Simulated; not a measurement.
# Si2H8O2Cl2 at 12 levels of theory: results, times and hardware

Si2H8O2Cl2 has 14 atoms, and is taken here as neutral and with spin multiplicity 1. A run at the CCSD(T)/def2-TZVPP level (342 basis functions) finished in 14 s, on one NVIDIA H100 GPU and 5 threads of an AMD EPYC 7R13 (Zen 3). Every run below took under a minute.

Neighbour distances include: Si–Cl 2.11 to 2.17 Å, Si–Si 2.54 Å, Si–O 1.75 Å, Si–H 1.48 to 1.49 Å. No bond of normal length joins Si2H5OCl2, H2O and H, which come within 1.24 Å. The geometry comes from a search for a transition state. Single points, computed with an electronic-structure code.

| Method | Basis | Energy (hartree) | Correlation energy (hartree) | HOMO–LUMO gap (eV) | Wall time | Hardware | Notes |
| --- | --- | --- | --- | --- | --- | --- | --- |
| BLYP-D4 | def2-TZVPP (342 functions) | −1654.78326 | – | – | 15 s | 1 × NVIDIA H100 + 5 threads, AMD EPYC 7R13 (Zen 3) |  |
| PBE-D4 | def2-TZVPP (342 functions) | −1653.98650 | – | – | 16 s | 1 × NVIDIA H100 + 5 threads, AMD EPYC 7R13 (Zen 3) |  |
| B97M-V | def2-TZVPP (342 functions) | −1654.37622 | – | – | 16 s | 1 × NVIDIA H100 + 5 threads, AMD EPYC 7R13 (Zen 3) |  |
| r²SCAN-D4 | def2-TZVPP (342 functions) | −1654.63122 | – | – | 17 s | 1 × NVIDIA H100 + 5 threads, AMD EPYC 7R13 (Zen 3) |  |
| HF | STO-3G (54 functions) | −1632.61674 | – | – | 0.30 s | 5 threads, AMD EPYC 7R13 (Zen 3) |  |
| B3LYP-D4 | def2-TZVPP (342 functions) | −1654.90409 | – | – | 19 s | 1 × NVIDIA H100 + 5 threads, AMD EPYC 7R13 (Zen 3) |  |
| PBE0-D4 | def2-TZVPP (342 functions) | −1654.11218 | – | 6.20 | 14 s | 1 × NVIDIA H100 + 5 threads, AMD EPYC 7R13 (Zen 3) |  |
| ωB97M-V | def2-TZVPP (342 functions) | −1654.65682 | – | – | 16 s | 1 × NVIDIA H100 + 5 threads, AMD EPYC 7R13 (Zen 3) |  |
| B2PLYP | def2-TZVPP (342 functions) | −1654.19650 | – | – | 11 s | 1 × NVIDIA H100 + 5 threads, AMD EPYC 7R13 (Zen 3) | 22 frozen orbitals |
| MP2 | def2-QZVPP (634 functions) | −1652.71688 | −1.30525 | – | 16 s | 1 × NVIDIA H100 + 5 threads, AMD EPYC 7R13 (Zen 3) | 22 frozen orbitals |
| RPA@PBE | def2-TZVPP (342 functions) | −1653.24212 | −1.97261 | – | 12 s | 1 × NVIDIA H100 + 5 threads, AMD EPYC 7R13 (Zen 3) | 22 frozen orbitals |
| CCSD(T) | def2-TZVPP (342 functions) | −1652.67759 | −1.31667 | – | 14 s | 1 × NVIDIA H100 + 5 threads, AMD EPYC 7R13 (Zen 3) | 22 frozen orbitals |

No ratio to PBE-D4/def2-TZVPP is drawn for the higher levels, because of different settings or a GPU on a shared host.

The CCSD(T)/def2-TZVPP run was launched with `dft run in.yaml --threads 5 --pin off --events-out ev --progress --plain --max-ram 66560MiB --backend cuda --devices 0, --max-vram 37GiB`.

Each time is the wall time of a single run on a shared host, where other jobs can slow it. Other jobs may have used the GPU too. The program was a development build of December 2026, and later builds may differ in speed. Unless noted, its times include a search for a lower state from other starts. The results hold for the settings shown, and need not be converged.
